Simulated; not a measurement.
# What PBE and r²SCAN cost for NbAlF3

The system is a crystal of composition NbAlF3. A run at the r²SCAN level (10 atoms, 12×12×12 k mesh) took 77 s, on 1 thread of an AMD EPYC 9R45 (Zen 5).

Cell: 10 atoms, space group R-3, edges of 7.931 Å, angles of 34.2°, 14.08 Å³ per atom. Single points with forces and stress, run with an electronic-structure code. Settings: a 12×12×12 k mesh; no spin polarisation. Each run used 1 thread of an AMD EPYC 9R45 (Zen 5).
- PBE (plane waves to 420 eV with PAW; also bands on a path, DOS, Bader charges, populations and fields on a grid): 3.9 min; no gap, pressure 0.0 GPa, largest force 0.003 eV/Å
- r²SCAN (plane waves to 500 eV with PAW): 77 s; no gap, pressure −3.7 GPa, largest force 0.460 eV/Å

No cost ratio is given, since the runs differ in settings.

The r²SCAN run was launched with `dft run input.yaml --threads 1 --pin off --max-ram 2560MiB --backend cpu --events-out ev --progress --plain --runs-dir out`.

Each time is the wall time of a single run on a shared host, where other jobs can slow it. The times of the program are those of a development build of December 2026. Results belong to these settings; their convergence is not shown here.
